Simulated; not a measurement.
# How long does PBE0 take for LiH2?

LiH2 has 3 atoms, and is taken here as neutral and with spin multiplicity 2. A run at the PBE0-D4/aug-cc-pVTZ level (92 basis functions) needed 2.4 s, on 1 thread of an Arm Neoverse N1. Every run below took under ten seconds.

No bond of normal length joins H, Li and H, which come within 2.08 Å. Single points with forces, computed with an electronic-structure code. Settings: aug-cc-pVTZ (92 functions); unrestricted.

| Method | Energy (hartree) | Dipole (D) | Wall time | Hardware |
| --- | --- | --- | --- | --- |
| PBE-D4 | −8.55673 | 4.35 | 1.8 s | 1 thread, Intel Xeon Platinum 8581C (Emerald Rapids) |
| PBE0-D4 | −8.55670 | 4.38 | 2.4 s | 1 thread, Arm Neoverse N1 |

No cost ratio is given, since the runs differ in hardware.

The PBE0-D4 run was launched with `dft run input.yaml --threads 1 --pin off --max-ram 2560MiB --backend cpu --events-out ev --progress --plain --runs-dir out`.

Each time is the wall time of a single run on a host shared with other jobs, which makes it rough. The program was a development build of December 2026, and later builds may differ in speed. Unless noted, its times include a search for a lower state from other starts. Results belong to these settings; their convergence is not shown here.
